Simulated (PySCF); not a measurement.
ErH2OCl3 at 3 levels of theory: results, times and hardware

ErH2OCl3 has 7 atoms, and is taken here as neutral and with spin multiplicity 1. A run at the ωB97X level (111 basis functions) needed 11 s in PySCF, on 2 threads of an AMD EPYC 7R43 (Zen 3), building on an earlier run. Every run below took under a minute.

Neighbour distances: Er–Cl 2.47 to 2.48 Å, Er–O 2.34 Å, O–H 0.97 Å. Single points with forces, computed with PySCF 2.14.0. Settings: Er lcecp-1-SVP with ECP57, Cl def2-SVP, O def2-SVP, H def2-SVP (111 functions); density fitting; 11 f electrons in the core, outside the multiplicity; started from an earlier run. Each run used 2 threads of an AMD EPYC 7R43 (Zen 3).

Method  Energy (hartree)  HOMO–LUMO gap (eV)  Dipole (D)  Wall time
BLYP    −1495.02702       4.56                6.05        10 s
BP86    −1495.27681       4.97                6.09        8.2 s
ωB97X   −1495.08293       11.24               6.28        11 s

No ratio to BLYP is drawn for ωB97X, because of a start from an earlier run.

The ωB97X run was launched with:
    OMP_NUM_THREADS=2 python run.py

Each time is the wall time of a single run on a shared host, where other jobs can slow it. The results hold for the settings shown, and need not be converged.
